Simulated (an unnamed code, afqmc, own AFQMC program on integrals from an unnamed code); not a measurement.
Timings for PtO2: PBE, CCSD(T) and more

PtO2 has 3 atoms, and is taken here as neutral and with spin multiplicity 1. A run at the CCSD(T)/def2-QZVPP level (202 basis functions) needed 1.8 min in the unnamed code, on one NVIDIA H100 GPU and 1 thread of an AMD EPYC 7R13 (Zen 3).

Neighbour distances: Pt–O 1.68 Å. The geometry need not be a minimum. Single points, computed with the unnamed code. Settings: core potential.

Method    Basis                       Energy (hartree)  Correlation energy (hartree)  Wall time  Hardware                                           Notes
PBE       def2-TZVP (102 functions)   −269.70154        –                             5.5 s      1 thread, AMD EPYC 7R13 (Zen 3)                    unrestricted
r²SCAN    def2-TZVP (102 functions)   −269.76890        –                             9.5 s      1 thread, AMD EPYC 7R13 (Zen 3)                    unrestricted
HF        def2-SVP (60 functions)     −267.84998        –                             16 s       1 × NVIDIA H100 + 1 thread, AMD EPYC 7R13 (Zen 3)  unrestricted
B3LYP     def2-TZVP (102 functions)   −269.80714        –                             10 s       1 thread, AMD EPYC 7R13 (Zen 3)                    unrestricted
PBE0      def2-TZVP (102 functions)   −269.59013        –                             9.5 s      1 thread, AMD EPYC 7R13 (Zen 3)                    unrestricted
ωB97M-V   def2-TZVP (102 functions)   −269.61056        –                             59 s       1 thread, AMD EPYC 7R13 (Zen 3)                    unrestricted
B2PLYP    def2-TZVP (102 functions)   −269.43819        –                             44 s       1 thread, AMD EPYC 7R13 (Zen 3)                    6 frozen orbitals; unrestricted
CCSD(T)   def2-TZVPP (118 functions)  −268.96472        −0.95228                      39 s       1 × NVIDIA H100 + 1 thread, AMD EPYC 7R13 (Zen 3)  6 frozen orbitals
CCSD(T)   def2-QZVPP (202 functions)  −269.03057        −1.00837                      1.8 min    1 × NVIDIA H100 + 1 thread, AMD EPYC 7R13 (Zen 3)  6 frozen orbitals
CCSDT(Q)  def2-SVP (60 functions)     −268.55099        −0.76881                      30 s       1 × NVIDIA H100 + 1 thread, AMD EPYC 7R13 (Zen 3)  6 frozen orbitals

No ratio to PBE/def2-TZVP is drawn for the higher levels, because of different hardware or settings or searches for a lower state. ⟨S²⟩ of the unrestricted determinant reaches 1.48, against 0.00 for a pure spin state.

Another geometry was used too. Neighbour distances: Pt–O 1.71 Å. Single points, run with the unnamed code. Settings: def2-TZVP (102 functions); no search from other starts; core potential; started from an earlier run. Each one ran with 4 threads of an Arm Neoverse V1.

Method   Energy (hartree)  Correlation energy (hartree)  HOMO–LUMO gap (eV)  Wall time  Notes
PBE-D4   −269.70486        –                             1.53                0.65 s
MP2      −269.09892        −1.10106                      –                   1.8 s      2 frozen orbitals
RPA@PBE  −269.34206        −1.40958                      –                   1.4 s      2 frozen orbitals

No ratio to PBE-D4 is drawn for MP2 or RPA@PBE, because of a start from an earlier run.

Neighbour distances: Pt–O 1.68 Å. Single point, computed with afqmc (an in-house AFQMC program). Settings: def2-SVP (60 functions); 22 correlated electrons; integrals made beforehand; AFQMC/HF (phaseless, with the HF trial state; statistical error 1.87 millihartree) on one NVIDIA H100 GPU and 2 threads of an AMD EPYC 7R13 (Zen 3). Result: energy −268.53934 hartree.

Neighbour distances at the start: Pt–O 1.68 Å. Geometry optimisations, computed with the unnamed code. Settings: def2-TZVPP (118 functions); core potential. Each one ran with 2 threads of an Intel Xeon at 2.5 GHz (Skylake/Cascade Lake).

Method     Energy (hartree)  Wall time  Notes
PBE-D4     −269.71060        19 s
r²SCAN-D4  −269.77536        24 s
B3LYP-D4   −269.81659        19 s
B2PLYP     −269.58063        74 s       2 frozen orbitals

No ratio to PBE-D4 is drawn for r²SCAN-D4, B3LYP-D4 or B2PLYP, because of possibly different numbers of steps.

The CCSD(T)/def2-QZVPP run was launched with:
    dft run in.yaml --threads 1 --pin off --events-out ev --progress --plain --max-ram 16896MiB --backend cuda --devices 0, --max-vram 18GiB

Each time is the wall time of a single run on a host shared with other jobs, which makes it rough. Other jobs may have used the GPU too. The unnamed code was a development build of December 2026, and later builds may differ in speed. Unless noted, its times include a search for a lower state from other starts. The results hold for the settings shown, and need not be converged.
